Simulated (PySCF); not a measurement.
# Timings for CH9B6N: PBE0 and B3LYP

CH9B6N has 17 atoms, and is taken here as neutral and with spin multiplicity 1. An NMR calculation at the B3LYP/pcSseg-1 level (181 basis functions) finished in 24 s in PySCF, on 1 thread of an Intel Xeon Platinum 8488C (Sapphire Rapids).

Neighbour distances: C–N 1.16 Å, B–C 1.55 Å, B–B 1.65 to 1.81 Å, B–H 1.20 to 1.38 Å. NMR calculations, run with PySCF 2.14.0 (with in-house routines). Settings: pcSseg-1 (181 functions); density fitting. Each run used 1 thread of an Intel Xeon Platinum 8488C (Sapphire Rapids).
- B3LYP: 24 s; mean C shielding 56.4 ppm, mean H shielding 29.22 ppm, HOMO–LUMO gap 5.89 eV
- PBE0 (also field gradients and fields on a grid): 38 s; mean C shielding 59.4 ppm, mean H shielding 28.97 ppm, HOMO–LUMO gap 6.24 eV

No cost ratio is given, since the runs differ in settings.

Times are wall-clock times, each measured once on a host shared with other jobs, which makes it rough. Results belong to these settings; their convergence is not shown here.
